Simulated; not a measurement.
# How long does PBE0 take for MoN2H2Cl2?

MoN2H2Cl2 has 7 atoms, and is taken here with a charge of +1 and with spin multiplicity 2. A run at the PBE0-D4/def2-TZVP level (188 basis functions) finished in 20 s, on 4 threads of an Intel Xeon Platinum 8259CL (Cascade Lake), building on an earlier run. Every run below took under a minute.

Neighbour distances: Mo–Cl 2.29 Å, Mo–N 1.73 Å, N–H 1.03 Å. Single points, computed with an electronic-structure code. Settings: def2-TZVP (188 functions); unrestricted; no search from other starts; core potential; started from an earlier run. Hardware for each run: 4 threads of an Intel Xeon Platinum 8259CL (Cascade Lake).

| Method | Energy (hartree) | Wall time |
| --- | --- | --- |
| PBE-D4 | −1098.73670 | 6.5 s |
| r²SCAN-D4 | −1099.10514 | 13 s |
| PBE0-D4 | −1098.72216 | 20 s |

No ratio to PBE-D4 is drawn for r²SCAN-D4 or PBE0-D4, because of a start from an earlier run.

The PBE0-D4 run was launched with `dft run in.yaml --threads 4 --pin off --events-out ev --progress --plain --max-ram 3916MiB`.

Each time is the wall time of a single run on a shared host, where other jobs can slow it. The program was a development build of December 2026, and later builds may differ in speed. The results hold for the settings shown, and need not be converged.
